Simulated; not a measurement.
# Timings for Nb2Te4: PBE, MP2 and more

Nb2Te4 has 6 atoms, and is taken here as neutral and with spin multiplicity 1. A run at the MP2/def2-TZVP level (280 basis functions) needed 89 s, on 4 threads of an AMD EPYC 7B13 (Zen 3), building on an earlier run.

Neighbour distances: Te–Te 2.78 Å, Nb–Te 2.62 to 2.81 Å, Nb–Nb 2.46 Å. Single points, run with an electronic-structure code. Settings: def2-TZVP (280 functions); no search from other starts; core potential; started from an earlier run. Each run used 4 threads of an AMD EPYC 7B13 (Zen 3).

| Method | Energy (hartree) | Correlation energy (hartree) | HOMO–LUMO gap (eV) | Dipole (D) | Wall time | Notes |
| --- | --- | --- | --- | --- | --- | --- |
| PBE-D4 | −1186.32823 | – | 0.73 | 4.05 | 6.5 s | also forces |
| r²SCAN-D4 | −1186.75661 | – | 0.92 | – | 11 s |  |
| HF | −1180.86428 | – | 6.61 | – | 29 s |  |
| PBE0-D4 | −1186.29429 | – | 2.06 | – | 17 s |  |
| r²SCANh-D4 | −1186.66474 | – | 1.42 | – | 16 s |  |
| MP2 | −1183.60399 | −2.73966 | – | – | 89 s | 16 frozen orbitals |

No ratio to PBE-D4 is drawn for the higher levels, since the runs differ in settings.

The MP2 run was launched with `dft run in.yaml --threads 4 --pin off --events-out ev --progress --plain --max-ram 4787MiB`.

Each time is the wall time of a single run on a shared host, where other jobs can slow it. The times of the program are those of a development build of December 2026. Results belong to these settings; their convergence is not shown here.
